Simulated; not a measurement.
Ta4C3: results and run times by method

The system is a slab of composition Ta4C3. A relaxation of the atoms at the r²SCAN level (7 atoms, 12×12×1 k mesh) needed 4.0 min, on 1 thread of an Arm Neoverse V1. Every run below took under five minutes.

Starting cell: 7 atoms, edges of 3.110, 3.110 and 24.885 Å, angles of 90°, 90° and 120°. Relaxation of the atoms, run with an electronic-structure code. Further output: fields on a grid. Settings: plane waves to 500 eV with PAW; a 12×12×1 k mesh; no spin polarisation. r²SCAN took 4.0 min on 1 thread of an Arm Neoverse V1. Result: no gap.

Another structure of this composition, at the start: 7 atoms, edges of 3.122, 3.122 and 24.922 Å, angles of 90°, 90° and 120°. Relaxation of the atoms, run with an electronic-structure code. Further output: fields on a grid. Settings: plane waves to 420 eV with PAW; a 12×12×1 k mesh; no spin polarisation. PBE took 3.7 min on 1 thread of an Intel Xeon at 2.5 GHz (Skylake/Cascade Lake). Result: no gap.

The r²SCAN run was launched with:
    dft run input.yaml --threads 1 --pin off --max-ram 2560MiB --backend cpu --events-out ev --progress --plain --runs-dir out

Times are wall-clock times, each measured once on a shared host, where other jobs can slow it. The times of the program are those of a development build of December 2026. The results hold for the settings shown, and need not be converged.
